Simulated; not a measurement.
# CBF3Ga: results and run times by method

CBF3Ga has 6 atoms, and is taken here with a charge of +1 and with spin multiplicity 1. A run at the CCSD(T)/def2-SVP level (102 basis functions) finished in 14 s, on 1 thread of an Intel Xeon 6975P-C (Granite Rapids). Every run below took under a minute.

Neighbour distances: C–F 1.28 Å, B–F 1.30 Å, B–C 1.61 Å. No bond of normal length joins CBF3 and Ga, which come within 2.49 Å. Single points, run with an electronic-structure code. Each run used 1 thread of an Intel Xeon 6975P-C (Granite Rapids).

| Method | Basis | Energy (hartree) | Correlation energy (hartree) | HOMO–LUMO gap (eV) | Wall time | Notes |
| --- | --- | --- | --- | --- | --- | --- |
| PBE0 | def2-TZVPD (248 functions) | −2286.62980 | – | 3.48 | 11 s | also forces |
| MP2 | def2-TZVPP (203 functions) | −2285.20644 | −1.13300 | – | 7.5 s | 14 frozen orbitals |
| CCSD(T) | def2-SVP (102 functions) | −2284.32018 | −0.94700 | – | 14 s | 14 frozen orbitals |

No ratio to PBE0/def2-TZVPD is drawn for MP2/def2-TZVPP or CCSD(T)/def2-SVP, since the runs differ in settings.

The CCSD(T)/def2-SVP run was launched with `dft run input.yaml --threads 1 --pin off --max-ram 2610MiB --events-out events.jsonl --progress --plain --runs-dir runs`.

Times are wall-clock times, each measured once on a shared host, where other jobs can slow it. The times of the program are those of a development build of December 2026. Unless noted, its times include a search for a lower state from other starts. Results belong to these settings; their convergence is not shown here.
